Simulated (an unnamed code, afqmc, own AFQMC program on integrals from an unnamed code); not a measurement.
The cost of calculations on AlGeH3

AlGeH3 has 5 atoms, and is taken here with a charge of +1 and with spin multiplicity 2. A run at the CCSDT(Q)/cc-pVTZ level (119 basis functions) took 30 s in the unnamed code, on one NVIDIA H100 GPU and 2 threads of an AMD EPYC 7R13 (Zen 3).

Neighbour distances: Al–Ge 2.49 Å, Ge–H 1.57 to 1.67 Å. Single points, run with the unnamed code. Settings: unrestricted.

Method    Basis                       Energy (hartree)  Correlation energy (hartree)  Wall time  Hardware                                            Notes
PBE       cc-pVTZ (119 functions)     −2320.45865       –                             8.0 s      1 × NVIDIA H100 + 2 threads, AMD EPYC 7R13 (Zen 3)
r²SCAN    cc-pVTZ (119 functions)     −2320.87459       –                             7.5 s      1 × NVIDIA H100 + 2 threads, AMD EPYC 7R13 (Zen 3)
HF        cc-pVTZ (119 functions)     −2318.72992       –                             14 s       1 thread, AMD EPYC 7R13 (Zen 3)
B3LYP     cc-pVTZ (119 functions)     −2320.98129       –                             6.5 s      1 × NVIDIA H100 + 2 threads, AMD EPYC 7R13 (Zen 3)
PBE0      cc-pVTZ (119 functions)     −2320.53108       –                             14 s       1 × NVIDIA H100 + 2 threads, AMD EPYC 7R13 (Zen 3)
ωB97M-V   cc-pVTZ (119 functions)     −2320.76824       –                             7.5 s      1 × NVIDIA H100 + 2 threads, AMD EPYC 7R13 (Zen 3)
B2PLYP    cc-pVTZ (119 functions)     −2320.37225       –                             3.8 s      1 × NVIDIA H100 + 2 threads, AMD EPYC 7R13 (Zen 3)  19 frozen orbitals
RPA@PBE   cc-pVTZ (119 functions)     −2319.05405       −0.37406                      2.8 s      1 × NVIDIA H100 + 2 threads, AMD EPYC 7R13 (Zen 3)  19 frozen orbitals
CCSD(T)   cc-pVTZ (119 functions)     −2318.93298       −0.20568                      5.5 s      1 × NVIDIA H100 + 2 threads, AMD EPYC 7R13 (Zen 3)  19 frozen orbitals
CCSD(T)   def2-QZVPP (249 functions)  −2318.94789       −0.21453                      51 s       1 × NVIDIA H100 + 1 thread, AMD EPYC 7R13 (Zen 3)   19 frozen orbitals
CCSDT(Q)  cc-pVTZ (119 functions)     −2318.93570       −0.20840                      30 s       1 × NVIDIA H100 + 2 threads, AMD EPYC 7R13 (Zen 3)  19 frozen orbitals

No ratio to PBE/cc-pVTZ is drawn for the higher levels, because of different hardware or settings or searches for a lower state. Some correlated runs don't start from the lowest Hartree–Fock determinant. ⟨S²⟩ of the unrestricted determinant reaches 0.99, against 0.75 for a pure spin state. CCSDT(Q)/cc-pVTZ lies 2.72 millihartree below CCSD(T)/cc-pVTZ. The T1 diagnostic reaches 0.082, so coupled cluster is less dependable here than usual.

The geometry is the same as above. Single point, computed with afqmc (an in-house AFQMC program). Settings: cc-pVTZ (119 functions); unrestricted; 9 correlated electrons; integrals made beforehand. AFQMC/HF (phaseless, with the HF trial state; statistical error 1.77 millihartree) result: energy −2318.93267 hartree.

The CCSDT(Q)/cc-pVTZ run was launched with:
    dft run in.yaml --threads 2 --pin off --events-out ev --progress --plain --max-ram 16896MiB --backend cuda --devices 0, --max-vram 18GiB

Each time is the wall time of a single run on a host shared with other jobs, which makes it rough. Other jobs may have used the GPU too. The times of the unnamed code are those of a development build of December 2026. Unless noted, its times include a search for a lower state from other starts. The results hold for the settings shown, and need not be converged.
